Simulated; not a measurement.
# How long does r²SCAN take for La2Bi?

The system is a periodic cell of composition La2Bi. A run at the r²SCAN level (30 atoms, 2×2×2 k mesh) finished in 25 s, on 8 threads of an Arm Neoverse V2. Every run below took under a minute.

Cell: 30 atoms, space group I4/mmm, edges of 10.336, 10.336 and 11.732 Å, angles of 116.1°, 116.1° and 90°, 32.68 Å³ per atom. Single point with forces, stress and fields on a grid, computed with an electronic-structure code. Settings: plane waves to 420 eV with PAW; a 3×3×3 k mesh; no spin polarisation. PBEsol took 20 s on 8 threads of an Arm Neoverse V2. Result: no gap, pressure −0.1 GPa, largest force 0.015 eV/Å.

Another cell: 30 atoms, space group I4/mmm, edges of 10.514, 10.514 and 11.924 Å, angles of 116.2°, 116.2° and 90°, 34.35 Å³ per atom. Single point with forces, stress and fields on a grid, computed with an electronic-structure code. Settings: plane waves to 500 eV with PAW; a 2×2×2 k mesh; no spin polarisation. r²SCAN took 25 s on 8 threads of an Arm Neoverse V2. Result: no gap, pressure 0.1 GPa, largest force 0.045 eV/Å.

The r²SCAN run was launched with `dft run input.yaml --threads 8 --pin off --max-ram 14336MiB --backend cpu --events-out ev --progress --plain --runs-dir out`.

Times are wall-clock times, each measured once on a host shared with other jobs, which makes it rough. The times of the program are those of a development build of December 2026. The results hold for the settings shown, and need not be converged.
